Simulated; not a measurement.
# LiCl2 at 6 levels of theory: results, times and hardware

LiCl2 (SMILES ClCl.[Li+]) has 3 atoms, and is taken here with a charge of +1 and with spin multiplicity 1. A run at the CCSD(T)/def2-TZVPPD level (124 basis functions) took 2.5 s, on 2 threads of an Arm Neoverse V2. Every run below took under ten seconds.

Neighbour distances: Cl–Cl 2.00 Å. No bond of normal length joins Li and Cl2, which come within 2.98 Å. Single points, run with an electronic-structure code. Settings: def2-TZVPPD (124 functions). Each run used 2 threads of an Arm Neoverse V2.
- PBE-D4: 0.80 s; energy −927.30004 hartree
- r²SCAN-D4: 2.1 s; energy −927.62797 hartree
- B3LYP-D4: 1.4 s; energy −927.73059 hartree
- PBE0-D4: 1.1 s; energy −927.37232 hartree, HOMO–LUMO gap 5.58 eV
- ωB97M-V: 4.0 s; energy −927.64157 hartree
- CCSD(T) (10 frozen orbitals): 2.5 s; energy −926.70520 hartree, correlation energy −0.46951 hartree

On like hardware and at like settings, ωB97M-V took about 1.9 times as long as r²SCAN-D4, and CCSD(T) about 1.2 times.

The CCSD(T) run was launched with `dft run in.yaml --threads 2 --pin off --events-out ev --progress --plain --max-ram 5222MiB`.

Times are wall-clock times, each measured once on a shared host, where other jobs can slow it. The program was a development build of December 2026, and later builds may differ in speed. Unless noted, its times include a search for a lower state from other starts. The results hold for the settings shown, and need not be converged.
